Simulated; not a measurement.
# The cost of calculations on C3H10BeSi

C3H10BeSi (SMILES [BeH][CH]([SiH3])CC) has 15 atoms, and is taken here as neutral and with spin multiplicity 1. A run at the CCSD(T)/def2-SVP level (119 basis functions) needed 14 s, on 2 threads of an Intel Xeon at 2.7 GHz. Every run below took under a minute.

Neighbour distances include: Si–C 1.88 Å, C–C 1.52 to 1.54 Å, Be–C 1.68 Å, Si–H 1.50 Å. Single points, run with an electronic-structure code. Each run used 2 threads of an Intel Xeon at 2.7 GHz.

| Method | Basis | Energy (hartree) | Correlation energy (hartree) | HOMO–LUMO gap (eV) | Dipole (D) | Wall time | Notes |
| --- | --- | --- | --- | --- | --- | --- | --- |
| PBE0 | def2-SVPD (176 functions) | −424.06884 | – | 7.16 | 1.19 | 6.3 s | also forces |
| MP2 | def2-TZVPP (294 functions) | −423.76941 | −0.73451 | – | – | 7.2 s | 8 frozen orbitals |
| CCSD(T) | def2-SVP (119 functions) | −423.45056 | −0.66186 | – | – | 14 s | 8 frozen orbitals |

No ratio to PBE0/def2-SVPD is drawn for MP2/def2-TZVPP or CCSD(T)/def2-SVP, since the runs differ in settings.

Another geometry was used too. Neighbour distances include: Si–C 1.91 Å, C–C 1.52 to 1.53 Å, Be–C 1.70 Å, Si–H 1.46 to 1.47 Å. Single point, computed with an electronic-structure code. Settings: def2-SVP (119 functions); no search from other starts. r²SCAN-D4 took 2.0 s on 2 threads of an Intel Xeon at 2.7 GHz. Result: energy −424.23441 hartree.

The CCSD(T)/def2-SVP run was launched with `dft run input.yaml --threads 2 --pin off --max-ram 4350MiB --events-out events.jsonl --progress --plain --runs-dir runs`.

Times are wall-clock times, each measured once on a shared host, where other jobs can slow it. The times of the program are those of a development build of December 2026. Unless noted, its times include a search for a lower state from other starts. Results belong to these settings; their convergence is not shown here.
